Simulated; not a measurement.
# The cost of calculations on Si3H3Cl

Si3H3Cl (SMILES [Si]=[SiH][SiH2]Cl) has 7 atoms, and is taken here as neutral and with spin multiplicity 3, which need not be its ground state. A run at the r²SCAN-D4/def2-SVP level (87 basis functions) took 11 s, on 1 thread of an Intel Xeon at 2.5 GHz (Skylake/Cascade Lake). Every run below took under a minute.

Neighbour distances: Si–Cl 2.08 Å, Si–Si 2.21 to 2.31 Å, Si–H 1.47 to 1.51 Å. Single points, computed with an electronic-structure code. Settings: unrestricted. Each one ran with 1 thread of an Intel Xeon at 2.5 GHz (Skylake/Cascade Lake).
- r²SCAN-D4 (def2-SVP, 87 functions; no search from other starts): 11 s; energy −1329.88292 hartree
- HF (STO-3G, 39 functions): 6.1 s; energy −1313.06909 hartree

No ratio is drawn from the two times, since the runs differ in settings. A busy host probably lengthened the run of HF/STO-3G.

The r²SCAN-D4/def2-SVP run was launched with `dft run input.yaml --threads 1 --pin off --max-ram 2610MiB --events-out events.jsonl --progress --plain --runs-dir runs`.

Each time is the wall time of a single run on a host shared with other jobs, which makes it rough. The times of the program are those of a development build of December 2026. Unless noted, its times include a search for a lower state from other starts. The results hold for the settings shown, and need not be converged.
